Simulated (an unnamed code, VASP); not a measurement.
# The cost of calculations on Na2PdH4

The system is a crystal of composition Na2PdH4. A relaxation of cell and atoms at the r²SCAN+rVV10 level (7 atoms, 10×10×10 k mesh) finished in 2.3 min in the unnamed code, on 4 threads of an Arm Neoverse V1.

Starting cell: 7 atoms, space group Immm, edges of 8.908 Å, angles of 160.8°, 160.8° and 27.3°, 10.90 Å³ per atom. Relaxation of cell and atoms, run with the unnamed code. Settings: plane waves to 500 eV with PAW; a 10×10×10 k mesh; no spin polarisation. r²SCAN+rVV10 took 2.3 min on 4 threads of an Arm Neoverse V1. Result: relaxed volume 11.09 Å³/atom, no gap.

The cell is the same as at the start above. Single point with forces, stress and fields on a grid, computed with VASP 6.6.1. Settings: plane waves to 500 eV with PAW (H, Na_pv, Pd); an 8×8×8 k mesh; no spin polarisation; PBEsol. Result: no gap, pressure 0.0 GPa, largest force 0.019 eV/Å.

The r²SCAN+rVV10 run was launched with `dft run input.yaml --threads 4 --pin off --max-ram 4608MiB --backend cpu --events-out ev --progress --plain --runs-dir out`.

Times are wall-clock times, each measured once on a host shared with other jobs, which makes it rough. The times of the unnamed code are those of a development build of December 2026. The results hold for the settings shown, and need not be converged.
